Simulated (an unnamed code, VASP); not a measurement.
# The cost of calculations on BSi53

The system is a supercell of composition BSi53 with a charge of −1 per cell. A run at the HSE06 level (54 atoms, 1×1×1 shifted k mesh) took 27 s in the unnamed code, on one NVIDIA H100 GPU and 4 threads of an AMD EPYC 7R13 (Zen 3).

Cell: 54 atoms, edges of 11.525 Å, angles of 60°, 20.04 Å³ per atom. Single points with forces, populations and analysis of states, computed with the unnamed code. Settings: a 1×1×1 shifted k mesh; no spin polarisation; symmetry off. Each run used one NVIDIA H100 GPU and 4 threads of an AMD EPYC 7R13 (Zen 3).

| Method | Basis | Gap (eV) | Largest force (eV/Å) | Wall time |
| --- | --- | --- | --- | --- |
| r²SCAN | PAW, 500 eV | 1.19 | 0.120 | 12 s |
| HSE06 | PAW, 420 eV | – | 0.104 | 27 s |

No ratio is drawn from the two times, since the runs differ in settings. At one k point in this cell, the results of HSE06 may be off.

Another structure of this composition: 54 atoms, edges of 11.604 Å, angles of 60°, 20.46 Å³ per atom. Single point with forces and stress, computed with VASP 6.6.1. Settings: plane waves to 420 eV with PAW (B, Si); a 2×2×2 k mesh; no spin polarisation; PBE. Result: largest force 0.009 eV/Å.

The HSE06 run was launched with `dft run in.yaml --threads 4 --pin off --max-ram 61750MiB --runs-dir r --events-out ev --progress --plain --backend cuda --devices 0, --max-vram 37GiB`.

Times are wall-clock times, each measured once on a host shared with other jobs, which makes it rough. Other jobs may have used the GPU too. The unnamed code was a development build of December 2026, and later builds may differ in speed. Gaps lie between the cell's highest filled and lowest empty level on the k mesh. The results hold for the settings shown, and need not be converged.
